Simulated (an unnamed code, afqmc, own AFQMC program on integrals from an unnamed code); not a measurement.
# MoNH3: results and run times by method

MoNH3 has 5 atoms, and is taken here with a charge of +1 and with spin multiplicity 6, which need not be its ground state. A run at the CCSDT(Q)/def2-SVP level (60 basis functions) took 8.0 s in the unnamed code, on one NVIDIA H100 GPU and 2 threads of an AMD EPYC 7R13 (Zen 3).

Neighbour distances: Mo–N 2.15 Å, N–H 1.02 Å. Single points, run with the unnamed code. Settings: def2-SVP (60 functions); unrestricted; core potential.

| Method | Energy (hartree) | Correlation energy (hartree) | Wall time | Hardware | Notes |
| --- | --- | --- | --- | --- | --- |
| PBE | −124.35418 | – | 1.2 s | 1 thread, AMD EPYC 7R13 (Zen 3) |  |
| r²SCAN | −124.42050 | – | 2.8 s | 1 thread, AMD EPYC 7R13 (Zen 3) | also forces |
| HF | −123.51923 | – | 0.87 s | 1 thread, AMD EPYC 7R13 (Zen 3) |  |
| B3LYP | −124.42976 | – | 2.1 s | 1 thread, AMD EPYC 7R13 (Zen 3) |  |
| PBE0 | −124.34282 | – | 2.4 s | 1 thread, AMD EPYC 7R13 (Zen 3) | also forces |
| ωB97M-V | −124.29073 | – | 9.0 s | 1 thread, AMD EPYC 7R13 (Zen 3) | also forces |
| B2PLYP | −124.16492 | – | 2.5 s | 1 thread, AMD EPYC 7R13 (Zen 3) | 5 frozen orbitals |
| RPA@PBE | −123.91784 | −0.41822 | 2.5 s | 1 thread, AMD EPYC 7R13 (Zen 3) | 5 frozen orbitals |
| CCSD(T) | −123.78545 | −0.26622 | 12 s | 1 thread, AMD EPYC 7R13 (Zen 3) | 5 frozen orbitals; also forces |
| CCSDT(Q) | −123.78629 | −0.26706 | 8.0 s | 1 × NVIDIA H100 + 2 threads, AMD EPYC 7R13 (Zen 3) | 5 frozen orbitals |

No ratio to PBE is drawn for the higher levels, because of different hardware or settings or searches for a lower state. CCSDT(Q) lies 0.84 millihartree below CCSD(T).

Another geometry was used too. Neighbour distances: Mo–N 2.61 Å, N–H 1.01 Å. Single point, run with afqmc (an in-house AFQMC program). Settings: def2-SVP (60 functions); unrestricted; 13 correlated electrons; integrals made beforehand. AFQMC/CISD (phaseless, with the CISD trial state; statistical error 0.13 millihartree) result: energy −123.78065 hartree.

The CCSDT(Q) run was launched with `dft run in.yaml --threads 2 --pin off --events-out ev --progress --plain --max-ram 24576MiB --backend cuda --devices 0, --max-vram 18GiB`.

Times are wall-clock times, each measured once on a shared host, where other jobs can slow it. Other jobs may have used the GPU too. The times of the unnamed code are those of a development build of December 2026. Unless noted, its times include a search for a lower state from other starts. Results belong to these settings; their convergence is not shown here.
